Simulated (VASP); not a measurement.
# Timings for ZnGa2As2: PBEsol and r²SCAN

The system is a crystal of composition ZnGa2As2. A run at the r²SCAN level (5 atoms, 7×7×4 k mesh) finished in 6.7 min in VASP, with 1 MPI rank on an AMD EPYC 9R45 (Zen 5).

Cell: 5 atoms, space group P-3m1, edges of 4.215, 4.215 and 6.759 Å, angles of 90°, 90° and 120°, 20.80 Å³ per atom. Single points with forces and stress, run with VASP 6.6.1. Settings: no spin polarisation.

| Method | Basis | k mesh | Gap (eV) | Pressure (GPa) | Largest force (eV/Å) | Wall time | Hardware |
| --- | --- | --- | --- | --- | --- | --- | --- |
| PBEsol-D4 | PAW (As, Ga_d, Zn), 500 eV | 5×5×3 | none | −4.2 | 0.348 | 45 s | 1 MPI rank, Intel Xeon |
| r²SCAN | PAW (As, Ga_d, Zn), 520 eV | 7×7×4 | none | −1.5 | 0.182 | 6.7 min | 1 MPI rank, AMD EPYC 9R45 (Zen 5) |

No cost ratio is given, since the runs differ in hardware and settings. The time of r²SCAN includes a first step with PBE, which took 83 s.

The starting cell is the same as above. Relaxation of cell and atoms, run with VASP 6.6.1. Settings: plane waves to 600 eV with PAW (As, Ga_d, Zn); a 7×7×4 k mesh; no spin polarisation. r²SCAN took 37 min with 1 MPI rank on an Intel Xeon. Result: relaxed volume 20.27 Å³/atom, no gap.

The time of r²SCAN includes a first step with PBE, which took 2.3 min.

Each step of the r²SCAN (single point) run was launched with `mpirun -np 1 vasp_std > vasp.out`.

Each time is the wall time of a single run on a shared host, where other jobs can slow it. The results hold for the settings shown, and need not be converged.
